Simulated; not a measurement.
What PBE and PBE0 cost for B2H

B2H has 3 atoms, and is taken here with a charge of −1 and with spin multiplicity 3, which need not be its ground state. A run at the PBE0-D4/def2-TZVPD level (83 basis functions) took 1.6 s, on 4 threads of an Arm Neoverse V2. Every run below took under ten seconds.

Neighbour distances: B–B 1.52 Å, B–H 1.18 Å. Single points, computed with an electronic-structure code. Settings: def2-TZVPD (83 functions); unrestricted; no search from other starts. Each one ran with 4 threads of an Arm Neoverse V2.

Method     Energy (hartree)  Wall time  Notes
PBE-D4     −50.05786         0.85 s     started from an earlier run
r²SCAN-D4  −50.11064         5.5 s      started from an earlier run
PBE0-D4    −50.06715         1.6 s

No ratio to PBE-D4 is drawn for r²SCAN-D4 or PBE0-D4, because of different settings or a start from an earlier run. The highest filled level lies above zero in at least one run, where the extra charge is then held only by the finite basis.

The PBE0-D4 run was launched with:
    dft run in.yaml --threads 4 --pin off --events-out ev --progress --plain --max-ram 3916MiB

Times are wall-clock times, each measured once on a shared host, where other jobs can slow it. The program was a development build of December 2026, and later builds may differ in speed. The results hold for the settings shown, and need not be converged.
